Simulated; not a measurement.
How long does r²SCAN take for RuIrAl2?

The system is a crystal of composition RuIrAl2. A relaxation of cell and atoms at the r²SCAN level (4 atoms, 14×14×14 k mesh) took 1.7 min, on 1 thread of an Arm Neoverse V1.

Starting cell: 4 atoms, space group Fm-3m, edges of 4.251 Å, angles of 60°, 13.58 Å³ per atom. Relaxations of cell and atoms, run with an electronic-structure code. Settings: a 14×14×14 k mesh; no spin polarisation.

Method  Basis        Relaxed volume (Å³/atom)  Gap (eV)  Wall time  Hardware
PBE     PAW, 420 eV  13.56                     none      12 s       1 thread, Intel Xeon Platinum 8581C (Emerald Rapids)
r²SCAN  PAW, 500 eV  13.28                     none      1.7 min    1 thread, Arm Neoverse V1

No cost ratio is given, since the runs differ in hardware and settings.

The r²SCAN run was launched with:
    dft run input.yaml --threads 1 --pin off --max-ram 2560MiB --backend cpu --events-out ev --progress --plain --runs-dir out

Each time is the wall time of a single run on a host shared with other jobs, which makes it rough. The program was a development build of December 2026, and later builds may differ in speed. Results belong to these settings; their convergence is not shown here.
